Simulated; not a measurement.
# What PBE and CCSD(T) cost for CH5GeN

CH5GeN has 8 atoms, and is taken here as neutral and with spin multiplicity 1. A run at the CCSD(T)/def2-TZVPP level (180 basis functions) took 66 s, on 2 threads of an Arm Neoverse V2. Every run below took under five minutes.

Neighbour distances include: Ge–N 2.03 Å, C–N 1.27 Å, Ge–H 1.59 Å, N–H 1.02 Å. Single points, run with an electronic-structure code. Settings: def2-TZVPP (180 functions). Each one ran with 2 threads of an Arm Neoverse V2.
- PBE-D4: 2.0 s; energy −2172.42283 hartree
- r²SCAN-D4: 4.3 s; energy −2172.78831 hartree
- B3LYP-D4: 2.8 s; energy −2172.91814 hartree
- PBE0-D4: 2.9 s; energy −2172.47794 hartree, HOMO–LUMO gap 3.60 eV
- ωB97M-V: 10 s; energy −2172.68614 hartree
- CCSD(T) (11 frozen orbitals): 66 s; energy −2171.25729 hartree, correlation energy −0.68138 hartree

On like hardware and at like settings, r²SCAN-D4 took about 2.2 times as long as PBE-D4, ωB97M-V about 5.0 times and CCSD(T) about 33 times.

The CCSD(T) run was launched with `dft run in.yaml --threads 2 --pin off --events-out ev --progress --plain --max-ram 4352MiB`.

Each time is the wall time of a single run on a host shared with other jobs, which makes it rough. The program was a development build of December 2026, and later builds may differ in speed. Unless noted, its times include a search for a lower state from other starts. The results hold for the settings shown, and need not be converged.
